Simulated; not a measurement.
# C2H6CuIn: results and run times by method

C2H6CuIn has 10 atoms, and is taken here as neutral and with spin multiplicity 1. A run at the CCSD(T)/def2-SVP level (115 basis functions) finished in 35 s, on 2 threads of an Arm Neoverse V2.

Neighbour distances: Cu–In 2.48 Å, Cu–C 1.94 to 1.99 Å, C–H 1.10 to 1.11 Å. Single points, computed with an electronic-structure code. Settings: core potential. Hardware for each run: 2 threads of an Arm Neoverse V2.
- PBE0 (def2-TZVPD, 232 functions; also forces): 11 s; energy −1910.17701 hartree, HOMO–LUMO gap 4.17 eV, dipole 2.37 D
- MP2 (def2-TZVPP, 260 functions; 11 frozen orbitals): 12 s; energy −1908.94269 hartree, correlation energy −1.57883 hartree
- CCSD(T) (def2-SVP, 115 functions; 11 frozen orbitals): 35 s; energy −1907.88682 hartree, correlation energy −0.84262 hartree

No ratio to PBE0/def2-TZVPD is drawn for MP2/def2-TZVPP or CCSD(T)/def2-SVP, since the runs differ in settings.

Another geometry was used too. Neighbour distances: Cu–In 2.57 Å, Cu–C 1.97 Å, C–H 1.09 to 1.11 Å. Single point, computed with an electronic-structure code. Settings: def2-SVP (115 functions); no search from other starts; core potential. r²SCAN-D4 took 2.9 s on 2 threads of an Arm Neoverse V2. Result: energy −1910.19668 hartree.

The CCSD(T)/def2-SVP run was launched with `dft run input.yaml --threads 2 --pin off --max-ram 4350MiB --events-out events.jsonl --progress --plain --runs-dir runs`.

Each time is the wall time of a single run on a host shared with other jobs, which makes it rough. The times of the program are those of a development build of December 2026. Unless noted, its times include a search for a lower state from other starts. The results hold for the settings shown, and need not be converged.
